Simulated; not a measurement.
# What r²SCAN and PBE0 cost for CH3PSi2

CH3PSi2 (SMILES C[Si]1=[Si]=P1) has 7 atoms, and is taken here as neutral and with spin multiplicity 3, which need not be its ground state. A run at the PBE0/def2-TZVPD level (193 basis functions) finished in 28 s, on 2 threads of an Intel Xeon Platinum 8259CL (Cascade Lake). Every run below took under a minute.

Neighbour distances: Si–P 2.11 to 2.28 Å, Si–Si 2.25 Å, Si–C 1.87 Å, C–H 1.10 Å. Single point, run with an electronic-structure code. Settings: def2-TZVPD (193 functions); unrestricted. PBE0 took 28 s on 2 threads of an Intel Xeon Platinum 8259CL (Cascade Lake). Result: energy −959.77175 hartree.

Another geometry was used too. Neighbour distances: Si–P 2.19 to 2.22 Å, Si–Si 2.30 Å, Si–C 1.92 Å, C–H 1.09 Å. Single point, run with an electronic-structure code. Settings: def2-SVP (83 functions); unrestricted; no search from other starts. r²SCAN-D4 took 3.3 s on 2 threads of an Intel Xeon Platinum 8259CL (Cascade Lake). Result: energy −959.72596 hartree.

The PBE0/def2-TZVPD run was launched with `dft run input.yaml --threads 2 --pin off --max-ram 4350MiB --events-out events.jsonl --progress --plain --runs-dir runs`.

Each time is the wall time of a single run on a shared host, where other jobs can slow it. The program was a development build of December 2026, and later builds may differ in speed. Unless noted, its times include a search for a lower state from other starts. The results hold for the settings shown, and need not be converged.
